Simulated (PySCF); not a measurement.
# C5H7BCl2GaN at 2 levels of theory: results, times and hardware

C5H7BCl2GaN (SMILES ClB(Cl)c1cc[n+]([GaH3-])cc1) has 17 atoms, and is taken here as neutral and with spin multiplicity 1. An NMR calculation at the B3LYP/pcSseg-1 level (243 basis functions) needed 59 s in PySCF, on 1 thread of an Arm Neoverse V1. Every run below took under five minutes.

Neighbour distances include: Ga–N 2.13 Å, B–Cl 1.75 Å, C–N 1.34 Å, C–C 1.39 to 1.40 Å. NMR calculations, computed with PySCF 2.14.0 (with in-house routines). Settings: pcSseg-1 (243 functions); density fitting. Hardware for each run: 1 thread of an Arm Neoverse V1.

| Method | Mean C shielding (ppm) | Mean H shielding (ppm) | HOMO–LUMO gap (eV) | Wall time | Notes |
| --- | --- | --- | --- | --- | --- |
| B3LYP | 33.1 | 24.49 | 3.66 | 59 s |  |
| PBE0 | 37.9 | 24.35 | 4.85 | 59 s | continuum solvent, tetrahydrofuran |

No ratio is drawn from the two times, since the runs differ in settings.

Each time is the wall time of a single run on a shared host, where other jobs can slow it. Results belong to these settings; their convergence is not shown here.
